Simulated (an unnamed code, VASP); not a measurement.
Ga4Bi3P: results and run times by method

The system is a crystal of composition Ga4Bi3P. A run at the HSE06 level (8 atoms, 2×2×2 k mesh) took 19 s in the unnamed code, on one NVIDIA H100 GPU and 2 threads of an AMD EPYC 7R13 (Zen 3).

Cell: 8 atoms, space group P-43m, edges of 6.124 Å, angles of 90°, 28.71 Å³ per atom. Single points with forces, stress and bands on a path, computed with the unnamed code. Settings: no spin polarisation.

Method  Basis        k mesh  Gap (eV)  Pressure (GPa)  Largest force (eV/Å)  Wall time  Hardware                                            Notes
PBE     PAW, 420 eV  4×4×4   none      2.0             0.072                 17 s       2 threads, AMD EPYC 7R13 (Zen 3)                    also fields on a grid
r²SCAN  PAW, 500 eV  4×4×4   none      0.0             0.001                 10 s       2 threads, AMD EPYC 7R13 (Zen 3)
HSE06   PAW, 420 eV  2×2×2   none      1.0             0.033                 19 s       1 × NVIDIA H100 + 2 threads, AMD EPYC 7R13 (Zen 3)

No ratio to PBE is drawn for r²SCAN or HSE06, since the runs differ in hardware or settings.

Starting cell: 8 atoms, space group P-43m, edges of 6.211 Å, angles of 90°, 29.95 Å³ per atom. Relaxation of cell and atoms, computed with VASP 6.6.1. Settings: plane waves to 550 eV with PAW (Bi_d, Ga_d, P); a 4×4×4 k mesh; no spin polarisation; r²SCAN with 1 MPI rank on an Intel Xeon (Emerald Rapids). Result: relaxed volume 28.69 Å³/atom, no gap.

r²SCAN includes a first relaxation with PBE.

Each step of the r²SCAN (VASP) run was launched with:
    mpirun -np 1 vasp_std > vasp.out

Times are wall-clock times, each measured once on a host shared with other jobs, which makes it rough. Other jobs may have used the GPU too. The times of the unnamed code are those of a development build of December 2026. The 2×2×2 mesh is coarse, and a denser one would cost more. Results belong to these settings; their convergence is not shown here.
